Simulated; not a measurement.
# What PBE and r²SCAN cost for La3Au2Cd3

The system is a crystal of composition La3Au2Cd3. A run at the r²SCAN level (8 atoms, 6×6×6 k mesh) needed 86 s, on 1 thread of an Intel Xeon Platinum 8259CL (Cascade Lake). Every run below took under five minutes.

Cell: 8 atoms, space group R-3m, edges of 8.210 Å, angles of 41°, 26.89 Å³ per atom. Single points with forces and stress, computed with an electronic-structure code. Settings: a 6×6×6 k mesh; no spin polarisation. Each run used 1 thread of an Intel Xeon Platinum 8259CL (Cascade Lake).
- PBE (plane waves to 420 eV with PAW; also bands on a path, DOS, Bader charges, populations and fields on a grid): 3.7 min; no gap, pressure 0.0 GPa, largest force 0.009 eV/Å
- r²SCAN (plane waves to 500 eV with PAW): 86 s; no gap, pressure −1.2 GPa, largest force 0.111 eV/Å

No cost ratio is given, since the runs differ in settings.

The r²SCAN run was launched with `dft run input.yaml --threads 1 --pin off --max-ram 2560MiB --backend cpu --events-out ev --progress --plain --runs-dir out`.

Times are wall-clock times, each measured once on a shared host, where other jobs can slow it. The times of the program are those of a development build of December 2026. The results hold for the settings shown, and need not be converged.
